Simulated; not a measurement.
# ZnSe4 at 2 levels of theory: results, times and hardware

The system is a crystal of composition ZnSe4. A run at the r²SCAN level (5 atoms, 12×12×12 k mesh) took 79 s, on 1 thread of an Intel Xeon at 2.7 GHz. Every run below took under five minutes.

Starting cell: 10 atoms, space group R-3m, edges of 7.342 Å, angles of 57.4°, 26.31 Å³ per atom. Relaxation of cell and atoms, computed with an electronic-structure code. Settings: plane waves to 420 eV with PAW; a 3×3×3 k mesh; no spin polarisation. PBE took 2.5 min on 1 thread of an Intel Xeon at 2.7 GHz. Result: relaxed volume 38.16 Å³/atom, no gap.

Another cell: 5 atoms, space group R-3m, edges of 8.472 Å, angles of 26.5°, 21.39 Å³ per atom. Single point with forces and stress, run with an electronic-structure code. Settings: plane waves to 500 eV with PAW; a 12×12×12 k mesh; no spin polarisation. r²SCAN took 79 s on 1 thread of an Intel Xeon at 2.7 GHz. Result: no gap, pressure −1.6 GPa, largest force 0.133 eV/Å.

The r²SCAN run was launched with `dft run input.yaml --threads 1 --pin off --max-ram 2560MiB --backend cpu --events-out ev --progress --plain --runs-dir out`.

Times are wall-clock times, each measured once on a host shared with other jobs, which makes it rough. The program was a development build of December 2026, and later builds may differ in speed. The results hold for the settings shown, and need not be converged.
